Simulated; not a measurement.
# InGa15N16 at 2 levels of theory: results, times and hardware

The system is a periodic cell of composition InGa15N16. A run at the HSE06 level (64 atoms, 1×1×1 k mesh) took 9.3 min, on 7 threads of an Arm Neoverse V2. Every run below took under ten minutes.

Cell: 64 atoms, space group Cmm2, edges of 9.058 Å, angles of 90°, 11.61 Å³ per atom. Single point with forces, populations and analysis of states, run with an electronic-structure code. Settings: plane waves to 420 eV with PAW; a 1×1×1 k mesh; no spin polarisation. HSE06 took 9.3 min on 7 threads of an Arm Neoverse V2. Result: gap 2.77 eV, largest force 0.115 eV/Å.

Starting cell: 64 atoms, edges of 9.055 Å, angles of 90°, 11.60 Å³ per atom. Relaxation of the atoms and part of the cell, run with an electronic-structure code. Further output: populations. Settings: plane waves to 420 eV with PAW; a 1×1×1 shifted k mesh; no spin polarisation. PBEsol took 31 s on 7 threads of an Arm Neoverse V2. Result: relaxed volume 11.61 Å³/atom, gap 3.71 eV.

The HSE06 run was launched with `dft run in.yaml --threads 7 --pin off --max-ram 13300MiB --runs-dir r --events-out ev --progress --plain`.

Times are wall-clock times, each measured once on a host shared with other jobs, which makes it rough. The program was a development build of December 2026, and later builds may differ in speed. Gaps are read on the k mesh, which can miss the band edges. Results belong to these settings; their convergence is not shown here.
